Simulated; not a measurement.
# H4Te2: results and run times by method

H4Te2 (SMILES [TeH2].[TeH2]) has 6 atoms, and is taken here as neutral and with spin multiplicity 1. A run at the CCSD(T)/def2-TZVPPD level (186 basis functions) finished in 58 s, on 4 threads of an Arm Neoverse V2.

Neighbour distances: Te–H 1.66 Å. No bond of normal length joins H2Te and H2Te, which come within 3.07 Å. Single points, computed with an electronic-structure code. Settings: core potential. Hardware for each run: 4 threads of an Arm Neoverse V2.

| Method | Basis | Energy (hartree) | Correlation energy (hartree) | HOMO–LUMO gap (eV) | Wall time | Notes |
| --- | --- | --- | --- | --- | --- | --- |
| PBE-D4 | def2-TZVPPD (186 functions) | −538.40368 | – | – | 1.1 s |  |
| revPBE-D4 | def2-TZVPPD (186 functions) | −538.52560 | – | – | 1.1 s |  |
| B97M-V | def2-TZVPPD (186 functions) | −538.40573 | – | – | 4.8 s |  |
| r²SCAN-D4 | def2-TZVPPD (186 functions) | −538.62963 | – | – | 2.1 s |  |
| HSE06-D4 | def2-TZVPPD (186 functions) | −538.43851 | – | – | 1.5 s |  |
| PBE0-D4 | def2-TZVPPD (186 functions) | −538.44295 | – | 5.48 | 1.5 s |  |
| ωB97M-V | def2-TZVPPD (186 functions) | −538.34744 | – | – | 4.8 s |  |
| B2PLYP | def2-TZVPPD (186 functions) | −538.06516 | – | – | 2.9 s | 8 frozen orbitals |
| MP2 | def2-QZVPPD (314 functions) | −537.59029 | −1.28146 | – | 5.5 s | 8 frozen orbitals |
| CCSD(T) | def2-TZVPPD (186 functions) | −537.26733 | −0.96215 | – | 58 s | 8 frozen orbitals |

With matching settings and hardware, ωB97M-V/def2-TZVPPD took about 4.2 times as long as PBE-D4/def2-TZVPPD, B2PLYP/def2-TZVPPD about 2.5 times and CCSD(T)/def2-TZVPPD about 50 times. No ratio to PBE-D4/def2-TZVPPD is drawn for MP2/def2-QZVPPD, since the runs differ in settings.

The CCSD(T)/def2-TZVPPD run was launched with `dft run in.yaml --threads 4 --pin off --events-out ev --progress --plain --max-ram 9574MiB`.

Each time is the wall time of a single run on a shared host, where other jobs can slow it. The times of the program are those of a development build of December 2026. Unless noted, its times include a search for a lower state from other starts. The results hold for the settings shown, and need not be converged.
